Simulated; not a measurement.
How long does r²SCAN take for B3SiHBr?

B3SiHBr (SMILES Br[Si]1B2BB21) has 6 atoms, and is taken here as neutral and with spin multiplicity 2. A run at the r²SCAN-D4/def2-SVP level (97 basis functions) took 4.5 s, on 2 threads of an Arm Neoverse V1. Every run below took under ten seconds.

Neighbour distances: Si–Br 2.30 Å, B–Si 1.87 Å, B–B 1.57 to 1.85 Å, B–H 1.17 Å. Single points, run with an electronic-structure code. Settings: unrestricted. Each one ran with 2 threads of an Arm Neoverse V1.

Method     Basis                    Energy (hartree)  Wall time  Notes
r²SCAN-D4  def2-SVP (97 functions)  −2938.13516       4.5 s      no search from other starts
HF         STO-3G (43 functions)    −2903.78014       1.5 s

No cost ratio is given, since the runs differ in settings. ⟨S²⟩ of the unrestricted determinant reaches 1.02, against 0.75 for a pure spin state.

The r²SCAN-D4/def2-SVP run was launched with:
    dft run input.yaml --threads 2 --pin off --max-ram 4350MiB --events-out events.jsonl --progress --plain --runs-dir runs

Each time is the wall time of a single run on a host shared with other jobs, which makes it rough. The program was a development build of December 2026, and later builds may differ in speed. Unless noted, its times include a search for a lower state from other starts. Results belong to these settings; their convergence is not shown here.
